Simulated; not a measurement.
# Timings for Cu3InO3: PBE and r²SCAN

The system is a crystal of composition Cu3InO3. A run at the r²SCAN level (7 atoms, 8×8×6 k mesh) needed 3.8 min, on 1 thread of an Intel Xeon Platinum 8259CL (Cascade Lake). Every run below took under five minutes.

Cell: 7 atoms, space group P4mm, edges of 3.988, 3.988 and 5.798 Å, angles of 90°, 13.17 Å³ per atom. Single points with forces, stress and populations, run with an electronic-structure code. Settings: spin-polarised. Each one ran with 1 thread of an Intel Xeon Platinum 8259CL (Cascade Lake).
- PBE (plane waves to 420 eV with PAW; 6×6×4 mesh): 54 s; no gap, pressure −0.1 GPa, largest force 0.034 eV/Å, net moment 0.00 μB
- r²SCAN (plane waves to 500 eV with PAW; 8×8×6 mesh): 3.8 min; no gap, pressure −5.2 GPa, largest force 0.229 eV/Å, net moment 0.10 μB

No cost ratio is given, since the runs differ in settings.

The r²SCAN run was launched with `dft run input.yaml --threads 1 --pin off --max-ram 2560MiB --backend cpu --events-out ev --progress --plain --runs-dir out`.

Times are wall-clock times, each measured once on a shared host, where other jobs can slow it. The program was a development build of December 2026, and later builds may differ in speed. With spin, its times can include a search for a lower state. Some runs may not have reached the lowest state. Results belong to these settings; their convergence is not shown here.
